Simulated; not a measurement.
# Timings for C2H4BN: LDA, CCSD(T) and more

C2H4BN (SMILES BC1C=N1) has 8 atoms, and is taken here as neutral and with spin multiplicity 1. A run at the CCSD(T)/def2-TZVPP level (180 basis functions) needed 36 s, on 2 threads of an Arm Neoverse V1. Every run below took under a minute.

Neighbour distances include: C–N 1.23 to 1.59 Å, C–C 1.48 Å, B–C 1.52 Å, C–H 1.08 to 1.09 Å. Single points, computed with an electronic-structure code. Each run used 2 threads of an Arm Neoverse V1.

| Method | Basis | Energy (hartree) | Correlation energy (hartree) | HOMO–LUMO gap (eV) | Dipole (D) | Wall time | Notes |
| --- | --- | --- | --- | --- | --- | --- | --- |
| LDA | def2-TZVPP (180 functions) | −156.70297 | – | 4.28 | – | 1.1 s |  |
| revPBE-D4 | def2-TZVPP (180 functions) | −158.14836 | – | 4.43 | – | 1.7 s |  |
| B97M-V | def2-TZVPP (180 functions) | −158.17759 | – | 4.97 | – | 8.0 s |  |
| r²SCAN-D4 | def2-TZVPP (180 functions) | −158.07512 | – | 4.90 | 2.34 | 4.2 s | also forces |
| HSE06-D4 | def2-TZVPP (180 functions) | −157.96772 | – | 5.80 | – | 2.4 s |  |
| PBE0-D4 | def2-TZVPP (180 functions) | −157.97727 | – | 6.59 | – | 2.0 s |  |
| r²SCANh-D4 | def2-TZVPP (180 functions) | −158.06676 | – | 5.71 | – | 3.8 s |  |
| B2PLYP | def2-TZVPP (180 functions) | −158.03331 | – | – | – | 4.2 s | 4 frozen orbitals |
| MP2 | def2-QZVPP (348 functions) | −157.81407 | −0.65548 | – | – | 15 s | 4 frozen orbitals |
| RPA@PBE | def2-TZVPP (180 functions) | −158.12509 | −1.01095 | – | – | 3.9 s | 4 frozen orbitals |
| CCSD(T) | def2-TZVPP (180 functions) | −157.82262 | −0.67114 | – | – | 36 s | 4 frozen orbitals |

At the same numerical settings on the same kind of machine, B2PLYP/def2-TZVPP took about 4.0 times as long as LDA/def2-TZVPP, RPA@PBE/def2-TZVPP about 3.7 times and CCSD(T)/def2-TZVPP about 34 times. No ratio to LDA/def2-TZVPP is drawn for r²SCAN-D4/def2-TZVPP or MP2/def2-QZVPP, since the runs differ in settings.

The CCSD(T)/def2-TZVPP run was launched with `dft run in.yaml --threads 2 --pin off --events-out ev --progress --plain --max-ram 4352MiB`.

Times are wall-clock times, each measured once on a shared host, where other jobs can slow it. The times of the program are those of a development build of December 2026. Unless noted, its times include a search for a lower state from other starts. The results hold for the settings shown, and need not be converged.
